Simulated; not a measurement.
# The cost of calculations on Al4Sn3

The system is a crystal of composition Al4Sn3. A run at the r²SCAN level (14 atoms, 6×6×6 k mesh) took 61 s, on 1 thread of an Arm Neoverse V2. Every run below took under five minutes.

Cell: 14 atoms, space group I-43d, edges of 7.423 Å, angles of 109.5°, 22.49 Å³ per atom. Single points with forces and stress, computed with an electronic-structure code. Settings: no spin polarisation. Hardware for each run: 1 thread of an Arm Neoverse V2.
- PBE (plane waves to 420 eV with PAW; 4×4×4 mesh): 13 s; no gap, pressure 0.2 GPa, largest force 0.017 eV/Å
- r²SCAN (plane waves to 500 eV with PAW; 6×6×6 mesh): 61 s; no gap, pressure −1.6 GPa, largest force 0.077 eV/Å

No ratio is drawn from the two times, since the runs differ in settings.

The r²SCAN run was launched with `dft run input.yaml --threads 1 --pin off --max-ram 2560MiB --backend cpu --events-out ev --progress --plain --runs-dir out`.

Times are wall-clock times, each measured once on a shared host, where other jobs can slow it. The times of the program are those of a development build of December 2026. The results hold for the settings shown, and need not be converged.
